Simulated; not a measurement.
# The cost of calculations on CH3BClLiSi

CH3BClLiSi has 8 atoms, and is taken here as neutral and with spin multiplicity 1. A run at the r²SCAN-D4/def2-SVP level (88 basis functions) took 6.3 s, on 1 thread of an AMD EPYC (Zen 3). Every run below took under ten seconds.

Neighbour distances include: B–Cl 1.75 Å, Si–C 1.81 Å, Li–Si 2.47 Å, B–C 1.46 Å. Single points, run with an electronic-structure code. Hardware for each run: 1 thread of an AMD EPYC (Zen 3).

| Method | Basis | Energy (hartree) | Wall time | Notes |
| --- | --- | --- | --- | --- |
| r²SCAN-D4 | def2-SVP (88 functions) | −821.60097 | 6.3 s | no search from other starts |
| HF | STO-3G (36 functions) | −811.04190 | 1.0 s |  |

No cost ratio is given, since the runs differ in settings.

The r²SCAN-D4/def2-SVP run was launched with `dft run input.yaml --threads 1 --pin off --max-ram 2610MiB --events-out events.jsonl --progress --plain --runs-dir runs`.

Each time is the wall time of a single run on a host shared with other jobs, which makes it rough. The program was a development build of December 2026, and later builds may differ in speed. Unless noted, its times include a search for a lower state from other starts. The results hold for the settings shown, and need not be converged.
